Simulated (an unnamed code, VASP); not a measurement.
# What HSE06 cost for Au3Cd

The system is a crystal of composition Au3Cd. A run at the HSE06 level (4 atoms, 8×8×8 k mesh) finished in 13 min in the unnamed code, on 2 threads of an AMD EPYC 9R45 (Zen 5).

Cell: 4 atoms, space group I4/mmm, edges of 5.140 Å, angles of 131.7°, 131.7° and 70.7°, 18.55 Å³ per atom. Single points with forces, stress, DOS and populations, run with the unnamed code. Settings: plane waves to 420 eV with PAW; an 8×8×8 k mesh; no spin polarisation. Each run used 2 threads of an AMD EPYC 9R45 (Zen 5).

| Method | Gap (eV) | Pressure (GPa) | Wall time | Notes |
| --- | --- | --- | --- | --- |
| HSE06 | none | −2.7 | 13 min | also bands on a path and fields on a grid |
| PBE0 | none | −2.7 | 2.0 min |  |

No ratio is drawn from the two times, since the runs differ in settings.

Another cell: 4 atoms, space group I4/mmm, edges of 5.069 Å, angles of 131.1°, 131.1° and 71.7°, 18.11 Å³ per atom. Single point with forces, stress and fields on a grid, run with VASP 6.6.1. Settings: plane waves to 520 eV with PAW (Au, Cd); a 6×6×6 k mesh; no spin polarisation. PBE result: no gap, pressure 3.2 GPa.

The HSE06 run was launched with `dft run input.yaml --threads 2 --pin off --max-ram 5120MiB --backend cpu --events-out ev --progress --plain --runs-dir out`.

Times are wall-clock times, each measured once on a shared host, where other jobs can slow it. The times of the unnamed code are those of a development build of December 2026. The results hold for the settings shown, and need not be converged.
